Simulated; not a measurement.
C3H8BZn: results and run times by method

C3H8BZn has 13 atoms, and is taken here with a charge of +1 and with spin multiplicity 3, which need not be its ground state. A run at the PBE0/def2-SVPD level (178 basis functions) needed 15 s, on 2 threads of an Arm Neoverse V1. Every run below took under a minute.

Neighbour distances: Zn–B 2.20 Å, C–C 1.53 Å, B–C 1.53 to 1.54 Å, C–H 1.10 to 1.12 Å. Single point, computed with an electronic-structure code. Settings: def2-SVPD (178 functions); unrestricted. PBE0 took 15 s on 2 threads of an Arm Neoverse V1. Result: energy −1922.23448 hartree.

Another geometry was used too. Neighbour distances: Zn–B 2.12 Å, C–C 1.54 Å, B–C 1.52 to 1.53 Å, C–H 1.09 to 1.10 Å. Single point, computed with an electronic-structure code. Settings: def2-SVP (127 functions); unrestricted; no search from other starts. r²SCAN-D4 took 6.6 s on 2 threads of an Arm Neoverse V1. Result: energy −1922.53612 hartree.

The PBE0/def2-SVPD run was launched with:
    dft run input.yaml --threads 2 --pin off --max-ram 4350MiB --events-out events.jsonl --progress --plain --runs-dir runs

Times are wall-clock times, each measured once on a shared host, where other jobs can slow it. The program was a development build of December 2026, and later builds may differ in speed. Unless noted, its times include a search for a lower state from other starts. Results belong to these settings; their convergence is not shown here.
